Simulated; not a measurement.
# C2H5BFP at 11 levels of theory: results, times and hardware

C2H5BFP (SMILES C=CB(F)P) has 10 atoms, and is taken here as neutral and with spin multiplicity 1. A run at the CCSD(T)/def2-TZVPP level (236 basis functions) took 1.8 min, on 4 threads of an Arm Neoverse V1.

Neighbour distances include: B–P 1.92 Å, B–F 1.33 Å, C–C 1.33 Å, B–C 1.55 Å. Single points, computed with an electronic-structure code. Hardware for each run: 4 threads of an Arm Neoverse V1.

| Method | Basis | Energy (hartree) | Correlation energy (hartree) | HOMO–LUMO gap (eV) | Dipole (D) | Wall time | Notes |
| --- | --- | --- | --- | --- | --- | --- | --- |
| LDA | def2-TZVPP (236 functions) | −542.46755 | – | 3.48 | – | 1.1 s |  |
| revPBE-D4 | def2-TZVPP (236 functions) | −545.28748 | – | 3.62 | – | 1.8 s |  |
| B97M-V | def2-TZVPP (236 functions) | −545.28925 | – | 4.14 | – | 8.5 s |  |
| r²SCAN-D4 | def2-TZVPP (236 functions) | −545.26301 | – | 4.01 | 1.57 | 4.2 s | also forces |
| HSE06-D4 | def2-TZVPP (236 functions) | −545.02304 | – | 4.85 | – | 2.8 s |  |
| PBE0-D4 | def2-TZVPP (236 functions) | −545.04104 | – | 5.62 | – | 2.4 s |  |
| r²SCAN0-D4 | def2-TZVPP (236 functions) | −545.23601 | – | 5.89 | – | 4.3 s |  |
| B2PLYP | def2-TZVPP (236 functions) | −545.11982 | – | – | – | 4.6 s | 9 frozen orbitals |
| MP2 | def2-QZVPP (448 functions) | −544.54422 | −0.88004 | – | – | 23 s | 9 frozen orbitals |
| RPA@PBE | def2-TZVPP (236 functions) | −544.94303 | −1.35573 | – | – | 4.6 s | 9 frozen orbitals |
| CCSD(T) | def2-TZVPP (236 functions) | −544.54294 | −0.89738 | – | – | 1.8 min | 9 frozen orbitals |

At the same numerical settings on the same kind of machine, B2PLYP/def2-TZVPP took about 4.2 times as long as LDA/def2-TZVPP, RPA@PBE/def2-TZVPP about 4.1 times and CCSD(T)/def2-TZVPP about 95 times. No ratio to LDA/def2-TZVPP is drawn for r²SCAN-D4/def2-TZVPP or MP2/def2-QZVPP, since the runs differ in settings.

The CCSD(T)/def2-TZVPP run was launched with `dft run in.yaml --threads 4 --pin off --events-out ev --progress --plain --max-ram 10444MiB`.

Times are wall-clock times, each measured once on a shared host, where other jobs can slow it. The times of the program are those of a development build of December 2026. Unless noted, its times include a search for a lower state from other starts. Results belong to these settings; their convergence is not shown here.
